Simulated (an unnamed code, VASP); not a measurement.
# The cost of calculations on SbN

The system is a crystal of composition SbN. A relaxation of cell and atoms at the r²SCAN level (2 atoms, 12×12×14 k mesh) took 15 s in the unnamed code, on 1 thread of an AMD EPYC 9R45 (Zen 5).

Starting cell: 2 atoms, space group P-6m2, edges of 3.281, 3.281 and 3.195 Å, angles of 90°, 90° and 120°, 14.89 Å³ per atom. Relaxation of cell and atoms, computed with the unnamed code. Settings: plane waves to 500 eV with PAW; a 12×12×14 k mesh; no spin polarisation. r²SCAN took 15 s on 1 thread of an AMD EPYC 9R45 (Zen 5). Result: relaxed volume 14.94 Å³/atom, no gap.

Another cell: 2 atoms, space group P-6m2, edges of 3.318, 3.318 and 3.205 Å, angles of 90°, 90° and 120°, 15.28 Å³ per atom. Single point with forces and stress, computed with VASP 6.6.1. Settings: plane waves to 600 eV with PAW (N, Sb); a 12×12×8 k mesh; no spin polarisation; PBE. Result: no gap, pressure −0.7 GPa.

A busy host probably lengthened the run of PBE.

The r²SCAN run was launched with `dft run input.yaml --threads 1 --pin off --max-ram 2560MiB --backend cpu --events-out ev --progress --plain --runs-dir out`.

Each time is the wall time of a single run on a host shared with other jobs, which makes it rough. The times of the unnamed code are those of a development build of December 2026. Results belong to these settings; their convergence is not shown here.
